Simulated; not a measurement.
BSi3H8Cl: results and run times by method

BSi3H8Cl has 13 atoms, and is taken here as neutral and with spin multiplicity 1. A run at the CCSD(T)/def2-SVP level (126 basis functions) finished in 28 s, on 2 threads of an AMD EPYC (Zen 3). Every run below took under a minute.

Neighbour distances include: Si–Cl 2.18 Å, Si–Si 2.33 to 2.34 Å, B–Cl 2.28 Å, B–Si 2.03 Å. Single points, computed with an electronic-structure code. Each one ran with 2 threads of an AMD EPYC (Zen 3).

Method   Basis                       Energy (hartree)  Correlation energy (hartree)  Wall time  Notes
MP2      def2-TZVPP (311 functions)  −1356.36449       −0.67666                      27 s       21 frozen orbitals
CCSD(T)  def2-SVP (126 functions)    −1355.82243       −0.62691                      28 s       21 frozen orbitals

No cost ratio is given, since the runs differ in settings.

The CCSD(T)/def2-SVP run was launched with:
    dft run input.yaml --threads 2 --pin off --max-ram 5220MiB --events-out events.jsonl --progress --plain --runs-dir runs

Times are wall-clock times, each measured once on a shared host, where other jobs can slow it. The times of the program are those of a development build of December 2026. Unless noted, its times include a search for a lower state from other starts. Results belong to these settings; their convergence is not shown here.
